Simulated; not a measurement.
# Timings for Zr7O16: PBE, HSE06 and more

The system is a supercell of composition Zr7O16. A run at the HSE06 level (23 atoms, 1×1×1 shifted k mesh) needed 37 s, on one NVIDIA H100 GPU and 2 threads of an AMD EPYC 7R13 (Zen 3), building on an earlier run.

Cell: 23 atoms, edges of 7.358 Å, angles of 121°, 121° and 88.2°, 12.05 Å³ per atom. Single points with forces, run with an electronic-structure code. Settings: a 1×1×1 shifted k mesh; spin-polarised; total moment held. Hardware for each run: one NVIDIA H100 GPU and 2 threads of an AMD EPYC 7R13 (Zen 3).

| Method | Basis | Gap (eV) | Largest force (eV/Å) | Net moment (μB) | Wall time | Notes |
| --- | --- | --- | --- | --- | --- | --- |
| PBE | PAW (an earlier set), 550 eV | 0.65 | 0.034 | 2.00 | 8.9 s |  |
| r²SCAN | PAW (an earlier set), 500 eV | 1.21 | 0.618 | 2.00 | 7.0 s |  |
| HSE06 | PAW (an earlier set), 420 eV | 2.43 | 1.152 | 2.00 | 37 s | started from an earlier run; also populations, field gradients and analysis of states |

No ratio to PBE is drawn for r²SCAN or HSE06, since the runs differ in settings.

Times are wall-clock times, each measured once on a shared host, where other jobs can slow it. Other jobs may have used the GPU too. The program was a development build of December 2026, and later builds may differ in speed. With spin, its times can include a search for a lower state. Gaps lie between the cell's highest filled and lowest empty level on the k mesh. The 1×1×1 mesh is coarse, and a denser one would cost more. Results belong to these settings; their convergence is not shown here.
